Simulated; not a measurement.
# How long does CCSD(T) take for Ti3Si?

Ti3Si has 4 atoms, and is taken here with a charge of +1 and with spin multiplicity 4, which need not be its ground state. A run at the CCSD(T)/def2-TZVP level (172 basis functions) finished in 7.9 min, on 4 threads of an Arm Neoverse V1, building on an earlier run. Every run below took under ten minutes.

Neighbour distances: Ti–Ti 2.48 to 2.79 Å, Ti–Si 2.41 to 2.50 Å. Single points, run with an electronic-structure code. Settings: unrestricted; no search from other starts. Each run used 4 threads of an Arm Neoverse V1.

| Method | Basis | Energy (hartree) | Correlation energy (hartree) | Wall time | Notes |
| --- | --- | --- | --- | --- | --- |
| PBE-D4 | def2-TZVP (172 functions) | −2836.75701 | – | 15 s | started from an earlier run |
| B97M-V | def2-TZVP (172 functions) | −2836.81112 | – | 1.7 min | started from an earlier run |
| r²SCAN-D4 | def2-TZVP (172 functions) | −2837.41613 | – | 60 s | started from an earlier run |
| HF | STO-3G (63 functions) | −2804.47851 | – | 2.5 s |  |
| PBE0-D4 | def2-TZVP (172 functions) | −2836.78620 | – | 46 s | started from an earlier run |
| PBE-QIDH | def2-TZVP (172 functions) | −2836.24796 | – | 74 s | 20 frozen orbitals; started from an earlier run |
| CCSD(T) | def2-TZVP (172 functions) | −2834.97908 | −1.08749 | 7.9 min | 20 frozen orbitals; started from an earlier run |

No ratio to PBE-D4/def2-TZVP is drawn for the higher levels, because of different settings or a start from an earlier run. ⟨S²⟩ of the unrestricted determinant reaches 6.44, against 3.75 for a pure spin state. The T1 diagnostic reaches 0.094, so coupled cluster is less dependable here than usual.

The CCSD(T)/def2-TZVP run was launched with `dft run in.yaml --threads 4 --pin off --events-out ev --progress --plain --max-ram 4787MiB`.

Times are wall-clock times, each measured once on a shared host, where other jobs can slow it. The times of the program are those of a development build of December 2026. The results hold for the settings shown, and need not be converged.
